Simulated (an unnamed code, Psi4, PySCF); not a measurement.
# The cost of calculations on C2H2S

C2H2S (SMILES C=C=S) has 5 atoms, and is taken here as neutral and with spin multiplicity 1. A run at the CCSD(T)/def2-TZVP level (111 basis functions) took 23 s in the unnamed code, on 1 thread of an Arm Neoverse V1.

Neighbour distances: C–S 1.55 Å, C–C 1.30 Å, C–H 1.08 Å. Single points, computed with the unnamed code.

| Method | Basis | Energy (hartree) | Correlation energy (hartree) | HOMO–LUMO gap (eV) | Wall time | Hardware | Notes |
| --- | --- | --- | --- | --- | --- | --- | --- |
| PBE | def2-TZVP (111 functions) | −475.32760 | – | 2.46 | 5.4 s | 1 thread, Arm Neoverse V1 |  |
| SVWN5 | def2-TZVP (111 functions) | −473.51454 | – | 2.44 | 3.9 s | 1 thread, Arm Neoverse V1 |  |
| r²SCAN | def2-TZVP (111 functions) | −475.52307 | – | 2.81 | 10 s | 1 thread, Arm Neoverse V1 |  |
| HF | def2-TZVP (111 functions) | −474.41587 | – | 10.60 | 3.3 s | 1 thread, Arm Neoverse V1 |  |
| B3LYP | def2-TZVP (111 functions) | −475.61836 | – | 4.04 | 6.0 s | 1 thread, Arm Neoverse V1 |  |
| HSE06 | def2-TZVP (111 functions) | −475.34755 | – | 3.69 | 6.3 s | 1 thread, Arm Neoverse V1 |  |
| PBE0 | def2-TZVP (111 functions) | −475.35903 | – | 4.46 | 6.0 s | 1 thread, Arm Neoverse V1 |  |
| PBE-QIDH | def2-TZVP (111 functions) | −475.25213 | – | – | 8.7 s | 1 thread, Arm Neoverse V1 | 7 frozen orbitals |
| MP2 | def2-TZVP (111 functions) | −474.88844 | −0.47257 | – | 3.9 s | 1 thread, Arm Neoverse V1 | 7 frozen orbitals |
| RPA@PBE | def2-TZVP (111 functions) | −475.15762 | −0.77518 | – | 11 s | 1 thread, Arm Neoverse V1 | 7 frozen orbitals |
| CCSD(T) | def2-TZVP (111 functions) | −474.94072 | −0.52485 | – | 23 s | 1 thread, Arm Neoverse V1 | 7 frozen orbitals |
| CCSDT | STO-3G (21 functions) | −469.25195 | −0.20455 | – | 0.32 s | 1 thread, Arm Neoverse V2 | 7 frozen orbitals |
| CCSDT(Q) | STO-3G (21 functions) | −469.25269 | −0.20529 | – | 0.36 s | 1 thread, Arm Neoverse V2 | 7 frozen orbitals |
| CCSDTQ | STO-3G (21 functions) | −469.25275 | −0.20535 | – | 7.8 s | 1 thread, Arm Neoverse V2 | 7 frozen orbitals |
| full CI | STO-3G (21 functions) | −469.25279 | – | – | 55 s | 1 thread, Arm Neoverse V2 | 7 frozen orbitals |

On like hardware and at like settings, PBE0/def2-TZVP took about 1.1 times as long as PBE/def2-TZVP, PBE-QIDH/def2-TZVP about 1.6 times and MP2/def2-TZVP about 0.72 times. A ratio under one can come from fewer iterations or a quieter host. No ratio to PBE/def2-TZVP is drawn for some of the others, because of different hardware or settings or searches for a lower state. MP2/def2-TZVP gives 90 % of the correlation energy of CCSD(T)/def2-TZVP.

Neighbour distances at the start: C–S 1.55 Å, C–C 1.30 Å, C–H 1.08 Å. Geometry optimisations, run with the unnamed code.

| Method | Basis | Energy (hartree) | Correlation energy (hartree) | Dipole (D) | Wall time | Hardware | Notes |
| --- | --- | --- | --- | --- | --- | --- | --- |
| PBE-D4 | def2-TZVPP (132 functions) | −475.33167 | – | 0.98 | 7.8 s | 2 threads, Arm Neoverse V2 |  |
| r²SCAN-D4 | def2-TZVPP (132 functions) | −475.52463 | – | 1.07 | 13 s | 2 threads, Arm Neoverse V2 |  |
| B3LYP-D4 | def2-TZVPP (132 functions) | −475.62403 | – | 1.03 | 9.8 s | 2 threads, Arm Neoverse V2 |  |
| B2PLYP | def2-TZVPP (132 functions) | −475.40251 | – | – | 28 s | 2 threads, Arm Neoverse V2 | 7 frozen orbitals |
| MP2 | def2-TZVPP (132 functions) | −474.89739 | −0.48124 | – | 11 s | 2 threads, Arm Neoverse V2 | 7 frozen orbitals |
| CCSD(T) | cc-pV(T+d)Z | −474.95438 | −0.53388 | – | 1.7 min | 4 threads, Arm Neoverse V2 | 7 frozen orbitals |

No ratio to PBE-D4/def2-TZVPP is drawn for the higher levels, because of different hardware or settings or possibly different numbers of steps.

Neighbour distances: C–S 1.55 Å, C–C 1.30 Å, C–H 1.08 Å. Single points, run with Psi4 1.11. Settings: def2-TZVP (111 functions).

| Method | Energy (hartree) | Correlation energy (hartree) | HOMO–LUMO gap (eV) | Dipole (D) | Hardware | Notes |
| --- | --- | --- | --- | --- | --- | --- |
| PBE | −475.32760 | – | 2.46 | 0.96 | 1 thread, Intel Xeon Platinum 8488C (Sapphire Rapids) | also forces |
| r²SCAN | −475.52307 | – | 2.81 | 1.06 | 1 thread, Intel Xeon 6975P-C (Granite Rapids) | also forces |
| HF | −474.41587 | – | 10.60 | 1.47 | 1 thread, Intel Xeon Platinum 8259CL (Cascade Lake) |  |
| HSE06 | −475.38382 | – | 3.69 | 1.06 | 1 thread, AMD EPYC 7R43 (Zen 3) |  |
| DSD-PBEP86 | −475.14139 | – | – | – | 1 thread, AMD EPYC 7R43 (Zen 3) | 7 frozen orbitals; density fitting for correlation |
| MP2 | −474.88844 | −0.47257 | – | – | 1 thread, Intel Xeon Platinum 8259CL (Cascade Lake) | 7 frozen orbitals |
| MP3 | −474.91108 | −0.49521 | – | – | 1 thread, AMD EPYC 7R43 (Zen 3) | 7 frozen orbitals |
| CCSD | −474.91268 | −0.49681 | – | – | 1 thread, Intel Xeon Platinum 8259CL (Cascade Lake) | 7 frozen orbitals |

MP2 gives 95 % of the correlation energy of CCSD.

The geometry is the same as just above. Single points, computed with PySCF 2.14.0. Settings: def2-TZVP (111 functions). Hardware for each run: 1 thread of an Arm Neoverse V1.

| Method | Energy (hartree) | Correlation energy (hartree) | HOMO–LUMO gap (eV) | Dipole (D) | Notes |
| --- | --- | --- | --- | --- | --- |
| PBE | −475.32760 | – | 2.46 | 0.96 |  |
| r²SCAN | −475.52307 | – | 2.81 | 1.06 |  |
| B3LYP | −475.61836 | – | 4.04 | 1.02 |  |
| B2PLYP | −475.39931 | – | – | – | 7 frozen orbitals |
| CCSD(T) | −474.94072 | −0.52485 | – | – | 7 frozen orbitals |

The CCSD(T)/def2-TZVP (unnamed code) run was launched with `dft run input.yaml --threads 1 --pin off --max-ram 3480MiB --events-out events.jsonl --progress --plain --runs-dir runs`.

Times are wall-clock times, each measured once on a host shared with other jobs, which makes it rough. The times of the unnamed code are those of a development build of December 2026. Unless noted, its times include a search for a lower state from other starts. Results belong to these settings; their convergence is not shown here.
